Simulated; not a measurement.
# The cost of calculations on C5H8SeSi

C5H8SeSi (SMILES Cc1c[se]c([SiH3])c1) has 15 atoms, and is taken here as neutral and with spin multiplicity 1. A run at the CCSD(T)/def2-SVP level (160 basis functions) needed 2.5 min, on 2 threads of an Intel Xeon at 2.5 GHz (Skylake/Cascade Lake). Every run below took under five minutes.

Neighbour distances include: C–Se 1.87 to 1.89 Å, Si–C 1.87 Å, C–C 1.37 to 1.50 Å, Si–H 1.49 Å. Single points, run with an electronic-structure code. Each run used 2 threads of an Intel Xeon at 2.5 GHz (Skylake/Cascade Lake).

| Method | Basis | Energy (hartree) | Correlation energy (hartree) | Wall time | Notes |
| --- | --- | --- | --- | --- | --- |
| MP2 | def2-TZVPP (357 functions) | −2884.04677 | −1.21471 | 58 s | 19 frozen orbitals |
| CCSD(T) | def2-SVP (160 functions) | −2883.32259 | −1.10280 | 2.5 min | 19 frozen orbitals |

No cost ratio is given, since the runs differ in settings.

Another geometry was used too. Neighbour distances include: C–Se 1.86 to 1.88 Å, Si–C 1.88 Å, C–C 1.36 to 1.49 Å, Si–H 1.46 to 1.47 Å. Single point, computed with an electronic-structure code. Settings: def2-SVP (160 functions); no search from other starts. r²SCAN-D4 took 8.1 s on 2 threads of an Intel Xeon at 2.5 GHz (Skylake/Cascade Lake). Result: energy −2885.70324 hartree, HOMO–LUMO gap 4.37 eV.

The CCSD(T)/def2-SVP run was launched with `dft run input.yaml --threads 2 --pin off --max-ram 5220MiB --events-out events.jsonl --progress --plain --runs-dir runs`.

Each time is the wall time of a single run on a shared host, where other jobs can slow it. The program was a development build of December 2026, and later builds may differ in speed. Unless noted, its times include a search for a lower state from other starts. The results hold for the settings shown, and need not be converged.
